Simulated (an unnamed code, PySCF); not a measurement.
Timings for C3H4O2: PBE, CCSD(T) and more

C3H4O2 (SMILES O=CC=CO) has 9 atoms, and is taken here as neutral and with spin multiplicity 1. A run at the CCSD(T)/def2-SVP level (90 basis functions) finished in 31 s in the unnamed code, on 1 thread of an Arm Neoverse V1. Every run below took under five minutes.

Neighbour distances: C–O 1.23 to 1.31 Å, C–C 1.36 to 1.43 Å, O–H 1.01 Å, C–H 1.08 to 1.10 Å. Single points, run with the unnamed code. Settings: def2-SVP (90 functions). Each run used 1 thread of an Arm Neoverse V1.

Method   Energy (hartree)  Correlation energy (hartree)  HOMO–LUMO gap (eV)  Wall time  Notes
SVWN5    −264.82878        –                             3.44                4.2 s
revPBE   −266.88515        –                             3.56                6.6 s
r²SCAN   −266.81244        –                             3.98                11 s
HF       −265.42971        –                             12.27               2.8 s
B3LYP    −266.95790        –                             5.31                8.1 s
PBE0     −266.65994        –                             5.75                7.8 s
ωB97X    −266.88435        –                             10.24               25 s
MP2      −266.18984        −0.76013                      –                   3.6 s      5 frozen orbitals
CCSD(T)  −266.24537        −0.81566                      –                   31 s       5 frozen orbitals

On like hardware and at like settings, r²SCAN took about 2.7 times as long as SVWN5, PBE0 about 1.9 times and MP2 about 0.86 times. A ratio under one can come from fewer iterations or a quieter host. No ratio to SVWN5 is drawn for CCSD(T), since the runs differ in settings. MP2 gives 93 % of the correlation energy of CCSD(T).

Neighbour distances at the start: C–O 1.26 to 1.31 Å, C–C 1.39 to 1.43 Å, O–H 1.06 Å, C–H 1.10 to 1.12 Å. Geometry optimisations, run with the unnamed code.

Method     Basis                       Energy (hartree)  Dipole (D)  Wall time  Hardware                                                 Notes
PBE-D4     def2-SVP (90 functions)     −266.66555        2.33        3.1 s      4 threads, AMD EPYC 7R43 (Zen 3)
r²SCAN-D4  def2-TZVPP (211 functions)  −267.12782        2.63        26 s       4 threads, Intel Xeon Platinum 8375C (Ice Lake)
B3LYP-D4   def2-TZVPP (211 functions)  −267.28071        2.66        19 s       4 threads, Intel Xeon Platinum 8375C (Ice Lake)
B2PLYP     def2-TZVPP (211 functions)  −267.06723        –           3.0 min    4 threads, Intel Xeon at 2.5 GHz (Skylake/Cascade Lake)  5 frozen orbitals

No ratio to PBE-D4/def2-SVP is drawn for r²SCAN-D4/def2-TZVPP, B3LYP-D4/def2-TZVPP or B2PLYP/def2-TZVPP, since the runs differ in hardware and settings.

Neighbour distances: C–O 1.23 to 1.31 Å, C–C 1.36 to 1.43 Å, O–H 1.01 Å, C–H 1.08 to 1.10 Å. Single points, run with PySCF 2.14.0. Hardware for each run: 1 thread of an Intel Xeon at 2.5 GHz (Skylake/Cascade Lake).

Method  Basis                      Energy (hartree)  Correlation energy (hartree)  HOMO–LUMO gap (eV)  Dipole (D)  Notes
SVWN5   def2-SVPD (138 functions)  −264.85254        –                             3.39                2.67        also forces
r²SCAN  STO-3G (29 functions)      −263.51723        –                             3.78                1.18        also forces
HF      def2-SVP (90 functions)    −265.42971        –                             12.27               3.13        also forces
PBE0    def2-SVP (90 functions)    −266.65994        –                             5.75                2.50        also forces
CCSD    pcseg-1 (90 functions)     −266.34823        −0.78785                      –                   –           5 frozen orbitals

No ratio to SVWN5/def2-SVPD is drawn for r²SCAN/STO-3G, PBE0/def2-SVP or CCSD/pcseg-1, since the runs differ in settings. A busy host probably lengthened the runs of SVWN5/def2-SVPD, PBE0/def2-SVP and CCSD/pcseg-1.

The CCSD(T)/def2-SVP run was launched with:
    dft run in.yaml --threads 1 --pin off --max-ram 2610MiB --events-out events.jsonl --progress --plain --runs-dir runs

Each time is the wall time of a single run on a shared host, where other jobs can slow it. The unnamed code was a development build of December 2026, and later builds may differ in speed. Unless noted, its times include a search for a lower state from other starts. Results belong to these settings; their convergence is not shown here.
